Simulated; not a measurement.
# How long does CCSD(T) take for C2H10P2Si2?

C2H10P2Si2 (SMILES P[SiH]1CC[SiH2]P1) has 16 atoms, and is taken here as neutral and with spin multiplicity 1. A run at the CCSD(T)/def2-SVP level (150 basis functions) finished in 15 s, on 4 threads of an Intel Xeon Platinum 8259CL (Cascade Lake). Every run below took under a minute.

Neighbour distances include: Si–P 2.28 to 2.30 Å, Si–C 1.91 to 1.92 Å, C–C 1.54 Å, P–H 1.44 Å. Single points, computed with an electronic-structure code. Hardware for each run: 4 threads of an Intel Xeon Platinum 8259CL (Cascade Lake).
- MP2 (def2-TZVPP, 370 functions; 22 frozen orbitals): 12 s; energy −1341.90309 hartree, correlation energy −0.90494 hartree
- CCSD(T) (def2-SVP, 150 functions; 22 frozen orbitals): 15 s; energy −1341.31248 hartree, correlation energy −0.84092 hartree

No ratio is drawn from the two times, since the runs differ in settings.

Another geometry was used too. Neighbour distances include: Si–P 2.24 to 2.25 Å, Si–C 1.92 to 1.93 Å, C–C 1.53 Å, P–H 1.38 to 1.39 Å. Single point, run with an electronic-structure code. Settings: def2-SVP (150 functions); no search from other starts. r²SCAN-D4 took 1.9 s on 4 threads of an Intel Xeon Platinum 8259CL (Cascade Lake). Result: energy −1343.34757 hartree.

The CCSD(T)/def2-SVP run was launched with `dft run input.yaml --threads 4 --pin off --max-ram 7830MiB --events-out events.jsonl --progress --plain --runs-dir runs`.

Times are wall-clock times, each measured once on a shared host, where other jobs can slow it. The program was a development build of December 2026, and later builds may differ in speed. Unless noted, its times include a search for a lower state from other starts. The results hold for the settings shown, and need not be converged.
